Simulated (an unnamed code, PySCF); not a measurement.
# C6H8 at 3 levels of theory: results, times and hardware

C6H8 has 14 atoms, and is taken here with a charge of −1 and with spin multiplicity 2. A run at the PBE-QIDH/aug-cc-pVDZ level (210 basis functions) took 93 s in the unnamed code, on 4 threads of an Arm Neoverse V1.

Neighbour distances: C–C 1.33 to 1.49 Å, C–H 1.09 to 1.10 Å. Single points with forces, computed with the unnamed code. Settings: unrestricted. Each one ran with 4 threads of an Arm Neoverse V1.

| Method | Basis | Energy (hartree) | Wall time | Notes |
| --- | --- | --- | --- | --- |
| wPBEh | cc-pVTZ-DK (292 functions) | −233.23829 | 44 s | density fitting; scalar-relativistic |
| PBE-QIDH | aug-cc-pVDZ (210 functions) | −233.04766 | 93 s | 6 frozen orbitals |

No cost ratio is given, since the runs differ in settings.

Another geometry was used too. Neighbour distances: C–C 1.34 to 1.50 Å, C–H 1.09 to 1.11 Å. Single point, run with PySCF 2.14.0 (with in-house routines). Settings: ma-def2-SVP (148 functions); unrestricted; density fitting; ωB97X-D3(BJ) on 1 thread of an Intel Xeon at 2.7 GHz. Result: energy −233.31565 hartree.

The highest filled level lies above zero in at least one run, where the extra charge is then held only by the finite basis.

The PBE-QIDH/aug-cc-pVDZ run was launched with `dft run in.yaml --threads 4 --pin off --events-out ev --progress --plain --max-ram 10444MiB`.

Each time is the wall time of a single run on a host shared with other jobs, which makes it rough. The times of the unnamed code are those of a development build of December 2026. Unless noted, its times include a search for a lower state from other starts. The results hold for the settings shown, and need not be converged.
